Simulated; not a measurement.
# How long does r²SCANh take for SiNH6O?

SiNH6O has 9 atoms, and is taken here as neutral and with spin multiplicity 2. A geometry optimisation at the r²SCANh/6-31G* level (61 basis functions) needed 59 s, on 2 threads of an Intel Xeon Platinum 8488C (Sapphire Rapids). Every run below took under five minutes.

Neighbour distances at the start: Si–N 1.73 Å, Si–H 1.49 Å, O–H 0.97 to 0.99 Å, N–H 1.01 Å. No bond of normal length joins SiNH4 and H2O, which come within 2.66 Å. Geometry optimisation, run with an electronic-structure code. Settings: 6-31G* (61 functions); unrestricted. r²SCANh took 59 s on 2 threads of an Intel Xeon Platinum 8488C (Sapphire Rapids). Result: energy −422.90052 hartree, dipole 1.29 D.

Neighbour distances at the start: Si–N 1.75 Å, Si–H 1.51 Å, O–H 0.98 to 0.99 Å, N–H 1.02 Å. No bond of normal length joins SiNH4 and H2O, which come within 2.66 Å. Geometry optimisation, computed with an electronic-structure code. Settings: 6-31G* (61 functions); unrestricted. PBE took 55 s on 1 thread of an Arm Neoverse V2. Result: energy −422.70186 hartree, dipole 1.40 D.

The r²SCANh run was launched with `dft run input.yaml --threads 2 --pin off --max-ram 3072MiB --backend cpu --events-out ev --progress --plain --runs-dir out`.

Times are wall-clock times, each measured once on a host shared with other jobs, which makes it rough. The program was a development build of December 2026, and later builds may differ in speed. Unless noted, its times include a search for a lower state from other starts. The results hold for the settings shown, and need not be converged.
